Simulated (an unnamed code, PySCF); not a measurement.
# C4H7BO2S: results and run times by method

C4H7BO2S (SMILES CS[BH-]1OC=CC=[O+]1) has 15 atoms, and is taken here as neutral and with spin multiplicity 1.

Neighbour distances include: C–S 1.82 Å, B–S 1.92 Å, C–O 1.28 Å, B–O 1.50 to 1.51 Å. Single points, run with the unnamed code. Each one ran with 4 threads of an Arm Neoverse V1.

| Method | Basis | Energy (hartree) | Wall time | Notes |
| --- | --- | --- | --- | --- |
| r²SCAN-D4 | def2-SVP (151 functions) | −729.60027 | 2.1 s | no search from other starts |
| HF | STO-3G (51 functions) | −718.98597 | 0.20 s |  |

No cost ratio is given, since the runs differ in settings.

Another geometry was used too. Neighbour distances include: C–S 1.82 Å, B–S 1.92 Å, C–O 1.27 to 1.28 Å, B–O 1.50 to 1.51 Å. NMR calculation with field gradients, a triplet excitation and fields on a grid, run with PySCF 2.14.0 (with in-house routines). Settings: pcSseg-1 (178 functions); density fitting; PBE0. Result: mean C shielding 62.6 ppm, mean H shielding 27.10 ppm, HOMO–LUMO gap 3.23 eV.

The r²SCAN-D4/def2-SVP run was launched with `dft run input.yaml --threads 4 --pin off --max-ram 7830MiB --events-out events.jsonl --progress --plain --runs-dir runs`.

Each time is the wall time of a single run on a shared host, where other jobs can slow it. The times of the unnamed code are those of a development build of December 2026. Unless noted, its times include a search for a lower state from other starts. Results belong to these settings; their convergence is not shown here.
